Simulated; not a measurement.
# The cost of calculations on CuSi2H4Cl

CuSi2H4Cl (SMILES [SiH3][Si+](Cl)[CuH-]) has 8 atoms, and is taken here as neutral and with spin multiplicity 1. A run at the r²SCAN-D4/def2-SVP level (105 basis functions) took 3.9 s, on 2 threads of an Arm Neoverse V2. Every run below took under ten seconds.

Neighbour distances include: Cu–Si 2.27 Å, Si–Cl 2.08 Å, Si–Si 2.38 Å, Cu–H 1.55 Å. Single points, computed with an electronic-structure code. Each one ran with 2 threads of an Arm Neoverse V2.

| Method | Basis | Energy (hartree) | HOMO–LUMO gap (eV) | Wall time | Notes |
| --- | --- | --- | --- | --- | --- |
| r²SCAN-D4 | def2-SVP (105 functions) | −2681.43981 | 0.93 | 3.9 s | no search from other starts |
| HF | STO-3G (49 functions) | −2648.45388 | – | 2.6 s |  |

No cost ratio is given, since the runs differ in settings.

The r²SCAN-D4/def2-SVP run was launched with `dft run input.yaml --threads 2 --pin off --max-ram 4350MiB --events-out events.jsonl --progress --plain --runs-dir runs`.

Each time is the wall time of a single run on a shared host, where other jobs can slow it. The program was a development build of December 2026, and later builds may differ in speed. Unless noted, its times include a search for a lower state from other starts. The results hold for the settings shown, and need not be converged.
